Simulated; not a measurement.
# Timings for CH5BClN: PBE, CCSD(T) and more

CH5BClN (SMILES NCBCl) has 9 atoms, and is taken here as neutral and with spin multiplicity 1. A run at the CCSD(T)/def2-TZVPP level (205 basis functions) took 63 s, on 2 threads of an Arm Neoverse V2.

Neighbour distances include: B–Cl 1.75 Å, C–N 1.44 Å, B–C 1.55 Å, N–H 1.01 Å. Single points, computed with an electronic-structure code. Hardware for each run: 2 threads of an Arm Neoverse V2.

| Method | Basis | Energy (hartree) | Correlation energy (hartree) | HOMO–LUMO gap (eV) | Dipole (D) | Wall time | Notes |
| --- | --- | --- | --- | --- | --- | --- | --- |
| BLYP-D4 | def2-TZVPP (205 functions) | −580.95487 | – | 3.43 | – | 2.1 s |  |
| revPBE-D4 | def2-TZVPP (205 functions) | −580.90033 | – | 3.45 | – | 2.1 s |  |
| B97M-V | def2-TZVPP (205 functions) | −580.88692 | – | 4.20 | – | 9.0 s |  |
| r²SCAN-D4 | def2-TZVPP (205 functions) | −580.89943 | – | 4.04 | 1.80 | 4.7 s | also forces |
| HSE06-D4 | def2-TZVPP (205 functions) | −580.69208 | – | 5.06 | – | 2.8 s |  |
| PBE0-D4 | def2-TZVPP (205 functions) | −580.70751 | – | 5.85 | – | 2.6 s |  |
| ωB97X-V | def2-TZVPP (205 functions) | −580.90125 | – | 10.58 | – | 7.5 s |  |
| B2PLYP | def2-TZVPP (205 functions) | −580.76425 | – | – | – | 4.7 s | 8 frozen orbitals |
| MP2 | def2-QZVPP (391 functions) | −580.24918 | −0.73049 | – | – | 16 s | 8 frozen orbitals |
| RPA@PBE | def2-TZVPP (205 functions) | −580.58933 | −1.13067 | – | – | 4.8 s | 8 frozen orbitals |
| CCSD(T) | def2-TZVPP (205 functions) | −580.25040 | −0.75031 | – | – | 63 s | 8 frozen orbitals |

On like hardware and at like settings, B2PLYP/def2-TZVPP took about 2.2 times as long as BLYP-D4/def2-TZVPP, RPA@PBE/def2-TZVPP about 2.3 times and CCSD(T)/def2-TZVPP about 30 times. No ratio to BLYP-D4/def2-TZVPP is drawn for r²SCAN-D4/def2-TZVPP or MP2/def2-QZVPP, since the runs differ in settings.

Neighbour distances at the start include: B–Cl 1.77 Å, C–N 1.39 Å, B–C 1.59 Å, N–H 1.06 to 1.09 Å. Geometry optimisations, computed with an electronic-structure code.

| Method | Basis | Energy (hartree) | Dipole (D) | Wall time | Hardware |
| --- | --- | --- | --- | --- | --- |
| PBE-D4 | def2-SVP (85 functions) | −580.35384 | 1.76 | 22 s | 2 threads, Arm Neoverse V2 |
| r²SCAN-D4 | def2-SVP (85 functions) | −580.60286 | 1.90 | 77 s | 2 threads, Arm Neoverse N1 |
| r²SCANh | STO-3G (29 functions) | −574.34283 | 2.61 | 51 s | 1 thread, Intel Xeon Platinum 8259CL (Cascade Lake) |

No ratio to PBE-D4/def2-SVP is drawn for r²SCAN-D4/def2-SVP or r²SCANh/STO-3G, since the runs differ in hardware and settings.

The CCSD(T)/def2-TZVPP run was launched with `dft run in.yaml --threads 2 --pin off --events-out ev --progress --plain --max-ram 4352MiB`.

Times are wall-clock times, each measured once on a host shared with other jobs, which makes it rough. The program was a development build of December 2026, and later builds may differ in speed. Unless noted, its times include a search for a lower state from other starts. Results belong to these settings; their convergence is not shown here.
